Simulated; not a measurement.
Timings for AlSiH3SO: PBE, CCSD(T) and more

AlSiH3SO has 7 atoms, and is taken here as neutral and with spin multiplicity 1. A run at the CCSD(T)/def2-TZVPP level (199 basis functions) needed 60 s, on 2 threads of an Arm Neoverse V2. Every run below took under five minutes.

Neighbour distances include: Si–S 2.17 Å, Al–S 2.74 Å, Al–Si 2.42 Å, S–O 1.70 Å. Single points, run with an electronic-structure code. Settings: def2-TZVPP (199 functions). Hardware for each run: 2 threads of an Arm Neoverse V2.

Method     Energy (hartree)  Correlation energy (hartree)  HOMO–LUMO gap (eV)  Wall time  Notes
PBE-D4     −1006.69827       –                             –                   3.2 s
r²SCAN-D4  −1007.10958       –                             –                   7.0 s
B3LYP-D4   −1007.29654       –                             –                   4.1 s
PBE0-D4    −1006.77522       –                             4.55                4.9 s
ωB97M-V    −1007.14383       –                             –                   14 s
CCSD(T)    −1005.73730       −0.66678                      –                   60 s       16 frozen orbitals

On like hardware and at like settings, r²SCAN-D4 took about 2.2 times as long as PBE-D4, ωB97M-V about 4.2 times and CCSD(T) about 19 times.

The CCSD(T) run was launched with:
    dft run in.yaml --threads 2 --pin off --events-out ev --progress --plain --max-ram 4352MiB

Times are wall-clock times, each measured once on a shared host, where other jobs can slow it. The times of the program are those of a development build of December 2026. Unless noted, its times include a search for a lower state from other starts. Results belong to these settings; their convergence is not shown here.
